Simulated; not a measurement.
# What PBE and MP2 cost for Cu3Cl6

Cu3Cl6 has 9 atoms, and is taken here with a charge of +1 and with spin multiplicity 1. A run at the MP2/def2-SVP level (201 basis functions) finished in 89 s, on 4 threads of an Arm Neoverse V1, building on an earlier run. Every run below took under five minutes.

Neighbour distances: Cu–Cu 3.00 Å, Cu–Cl 2.10 to 2.39 Å, Cl–Cl 2.39 to 2.49 Å. Single points, computed with an electronic-structure code. Settings: no search from other starts; started from an earlier run. Hardware for each run: 4 threads of an Arm Neoverse V1.
- PBE-D4 (def2-TZVP, 357 functions; also forces): 16 s; energy −7680.95596 hartree, HOMO–LUMO gap 0.13 eV
- r²SCAN-D4 (def2-TZVP, 357 functions): 37 s; energy −7682.57222 hartree, HOMO–LUMO gap 0.25 eV
- HF (def2-TZVP, 357 functions): 43 s; energy −7673.56954 hartree, HOMO–LUMO gap 4.53 eV
- BHLYP-D4 (def2-TZVP, 357 functions): 46 s; energy −7682.48937 hartree, HOMO–LUMO gap 2.16 eV
- PBE0-D4 (def2-TZVP, 357 functions): 39 s; energy −7681.09053 hartree, HOMO–LUMO gap 1.22 eV
- MP2 (def2-SVP, 201 functions; 57 frozen orbitals): 89 s; energy −7673.84566 hartree, correlation energy −1.89197 hartree

No ratio to PBE-D4/def2-TZVP is drawn for the higher levels, since the runs differ in settings.

The MP2/def2-SVP run was launched with `dft run in.yaml --threads 4 --pin off --events-out ev --progress --plain --max-ram 4787MiB`.

Each time is the wall time of a single run on a shared host, where other jobs can slow it. The program was a development build of December 2026, and later builds may differ in speed. Results belong to these settings; their convergence is not shown here.
